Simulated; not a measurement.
C3H6BrCl: results and run times by method

C3H6BrCl (SMILES CC(Cl)CBr) has 11 atoms, and is taken here as neutral and with spin multiplicity 1. A run at the CCSD(T)/def2-SVP level (122 basis functions) finished in 11 s, on 2 threads of an Intel Xeon 6975P-C (Granite Rapids).

Neighbour distances: C–Br 1.97 Å, C–Cl 1.83 Å, C–C 1.52 Å, C–H 1.10 Å. Single points, computed with an electronic-structure code. Each run used 2 threads of an Intel Xeon 6975P-C (Granite Rapids).

Method   Basis                       Energy (hartree)  Correlation energy (hartree)  Wall time  Notes
MP2      def2-TZVPP (267 functions)  −3150.06698       −0.99110                      6.6 s      17 frozen orbitals
CCSD(T)  def2-SVP (122 functions)    −3149.34045       −0.86911                      11 s       17 frozen orbitals

No cost ratio is given, since the runs differ in settings.

Another geometry was used too. Neighbour distances: C–Br 1.95 Å, C–Cl 1.80 Å, C–C 1.52 Å, C–H 1.09 Å. Single point, run with an electronic-structure code. Settings: def2-SVP (122 functions); no search from other starts. r²SCAN-D4 took 1.2 s on 2 threads of an Intel Xeon 6975P-C (Granite Rapids). Result: energy −3151.64204 hartree, HOMO–LUMO gap 6.12 eV.

The CCSD(T)/def2-SVP run was launched with:
    dft run input.yaml --threads 2 --pin off --max-ram 5220MiB --events-out events.jsonl --progress --plain --runs-dir runs

Each time is the wall time of a single run on a shared host, where other jobs can slow it. The program was a development build of December 2026, and later builds may differ in speed. Unless noted, its times include a search for a lower state from other starts. Results belong to these settings; their convergence is not shown here.
